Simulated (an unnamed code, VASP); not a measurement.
# The cost of calculations on MgSnP2

The system is a crystal of composition MgSnP2. A run at the HSE06 level (8 atoms, 4×4×4 k mesh) finished in 2.1 min in the unnamed code, on 4 threads of an Intel Xeon 6975P-C (Granite Rapids).

Cell: 8 atoms, space group I-42d, edges of 7.104 Å, angles of 130.9°, 130.9° and 71.9°, 25.02 Å³ per atom. Single points with forces, stress and bands on a path, computed with the unnamed code. Settings: no spin polarisation. Hardware for each run: 4 threads of an Intel Xeon 6975P-C (Granite Rapids).

| Method | Basis | k mesh | Gap (eV) | Pressure (GPa) | Largest force (eV/Å) | Wall time | Notes |
| --- | --- | --- | --- | --- | --- | --- | --- |
| PBE | PAW, 420 eV | 6×6×6 | 1.31 | 1.4 | 0.139 | 7.0 s | also fields on a grid |
| r²SCAN | PAW, 500 eV | 6×6×6 | 1.76 | 0.0 | 0.000 | 9.2 s |  |
| HSE06 | PAW, 420 eV | 4×4×4 | 2.10 | −0.3 | 0.066 | 2.1 min |  |
| PBE0 | PAW, 420 eV | 4×4×4 | 2.72 | −0.4 | 0.084 | 1.9 min |  |

No ratio to PBE is drawn for r²SCAN, HSE06 or PBE0, since the runs differ in settings.

Starting cell: 8 atoms, space group I-42d, edges of 7.079 Å, angles of 130.8°, 130.8° and 72.1°, 24.83 Å³ per atom. Relaxation of cell and atoms, computed with VASP 6.6.1. Settings: plane waves to 660 eV with PAW (Mg, P, Sn_d); a 6×6×6 k mesh; no spin polarisation; r²SCAN+rVV10. Result: relaxed volume 24.75 Å³/atom, gap 1.79 eV.

The HSE06 run was launched with `dft run input.yaml --threads 4 --pin off --max-ram 5529MiB --backend cpu --events-out ev --progress --plain --runs-dir out`.

Each time is the wall time of a single run on a host shared with other jobs, which makes it rough. The times of the unnamed code are those of a development build of December 2026. Gaps are read on the k mesh, which can miss the band edges. The results hold for the settings shown, and need not be converged.
